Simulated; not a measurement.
# What HF and PBE0 cost for LiIF

LiIF has 3 atoms, and is taken here with a charge of +1 and with spin multiplicity 1. A run at the PBE0-D4/def2-SVPD level (70 basis functions) took 5.3 s, on 1 thread of an Arm Neoverse V1. Every run below took under ten seconds.

Neighbour distances: Li–I 3.00 Å. No bond of normal length joins LiI and F, which come within 2.69 Å. Single points with forces, computed with an electronic-structure code. Settings: core potential.

| Method | Basis | Energy (hartree) | Wall time | Hardware |
| --- | --- | --- | --- | --- |
| HF | def2-TZVPD (116 functions) | −403.22039 | 4.2 s | 1 thread, Arm Neoverse N1 |
| PBE0-D4 | def2-SVPD (70 functions) | −404.53005 | 5.3 s | 1 thread, Arm Neoverse V1 |

No cost ratio is given, since the runs differ in hardware and settings.

The PBE0-D4/def2-SVPD run was launched with `dft run input.yaml --threads 1 --pin off --max-ram 2560MiB --backend cpu --events-out ev --progress --plain --runs-dir out`.

Each time is the wall time of a single run on a host shared with other jobs, which makes it rough. The times of the program are those of a development build of December 2026. Unless noted, its times include a search for a lower state from other starts. Results belong to these settings; their convergence is not shown here.
